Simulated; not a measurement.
# What PBE and r²SCAN cost for Re3Pt

The system is a crystal of composition Re3Pt. A relaxation of cell and atoms at the r²SCAN level (4 atoms, 12×12×12 k mesh) finished in 1.7 min, on 1 thread of an Arm Neoverse V1. Every run below took under five minutes.

Starting cell: 4 atoms, space group Pm-3m, edges of 3.883 Å, angles of 90°, 14.64 Å³ per atom. Relaxations of cell and atoms, computed with an electronic-structure code. Settings: no spin polarisation.
- PBE (plane waves to 420 eV with PAW; 4×4×4 mesh): 14 s on 1 thread of an Intel Xeon Platinum 8259CL (Cascade Lake); relaxed volume 14.92 Å³/atom, no gap
- r²SCAN (plane waves to 500 eV with PAW; 12×12×12 mesh): 1.7 min on 1 thread of an Arm Neoverse V1; relaxed volume 14.67 Å³/atom, no gap

No cost ratio is given, since the runs differ in hardware and settings.

The r²SCAN run was launched with `dft run input.yaml --threads 1 --pin off --max-ram 2560MiB --backend cpu --events-out ev --progress --plain --runs-dir out`.

Each time is the wall time of a single run on a shared host, where other jobs can slow it. The times of the program are those of a development build of December 2026. Results belong to these settings; their convergence is not shown here.
